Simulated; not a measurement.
How long does RPA@PBE take for TiN2?

TiN2 has 3 atoms, and is taken here as neutral and with spin multiplicity 7, which need not be its ground state. A run at the RPA@PBE/def2-SVP level (59 basis functions) took 23 s, on 1 thread of an AMD EPYC 7R13 (Zen 3). Every run below took under five minutes.

Neighbour distances: Ti–N 1.83 Å. Single points, run with an electronic-structure code. Settings: def2-SVP (59 functions); unrestricted. Each one ran with 1 thread of an AMD EPYC 7R13 (Zen 3).

Method   Energy (hartree)  Correlation energy (hartree)  Dipole (D)  Wall time  Notes
PBE      −958.10388        –                             –           26 s
B97M-V   −958.21028        –                             –           99 s
r²SCAN   −958.36654        –                             2.64        80 s       also forces
HF       −956.91177        –                             –           14 s
B3LYP    −958.45788        –                             –           13 s
PBE0     −958.11738        –                             3.11        20 s       also forces
ωB97M-V  −958.34436        –                             3.32        79 s       also forces
B2PLYP   −958.07284        –                             –           26 s       11 frozen orbitals
RPA@PBE  −957.39709        −0.62444                      –           23 s       11 frozen orbitals

No ratio to PBE is drawn for the higher levels, because of different settings or searches for a lower state.

The RPA@PBE run was launched with:
    dft run in.yaml --threads 1 --pin off --events-out ev --progress --plain --max-ram 4096MiB --backend cpu

Each time is the wall time of a single run on a host shared with other jobs, which makes it rough. The times of the program are those of a development build of December 2026. Unless noted, its times include a search for a lower state from other starts. The results hold for the settings shown, and need not be converged.
